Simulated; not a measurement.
# CH2ClF at 2 levels of theory: results, times and hardware

CH2ClF (SMILES F[CH-][ClH+]) has 5 atoms, and is taken here as neutral and with spin multiplicity 1. A run at the r²SCAN-D4/def2-SVP level (56 basis functions) finished in 2.8 s, on 1 thread of an AMD EPYC (Zen 3). Every run below took under ten seconds.

Neighbour distances: C–Cl 1.96 Å, C–F 1.38 Å, Cl–H 1.29 Å, C–H 1.11 Å. Single points, run with an electronic-structure code. Hardware for each run: 1 thread of an AMD EPYC (Zen 3).

| Method | Basis | Energy (hartree) | Wall time | Notes |
| --- | --- | --- | --- | --- |
| r²SCAN-D4 | def2-SVP (56 functions) | −598.83391 | 2.8 s | no search from other starts |
| HF | STO-3G (21 functions) | −590.96729 | 0.64 s |  |

No ratio is drawn from the two times, since the runs differ in settings.

The r²SCAN-D4/def2-SVP run was launched with `dft run input.yaml --threads 1 --pin off --max-ram 2610MiB --events-out events.jsonl --progress --plain --runs-dir runs`.

Times are wall-clock times, each measured once on a shared host, where other jobs can slow it. The times of the program are those of a development build of December 2026. Unless noted, its times include a search for a lower state from other starts. Results belong to these settings; their convergence is not shown here.
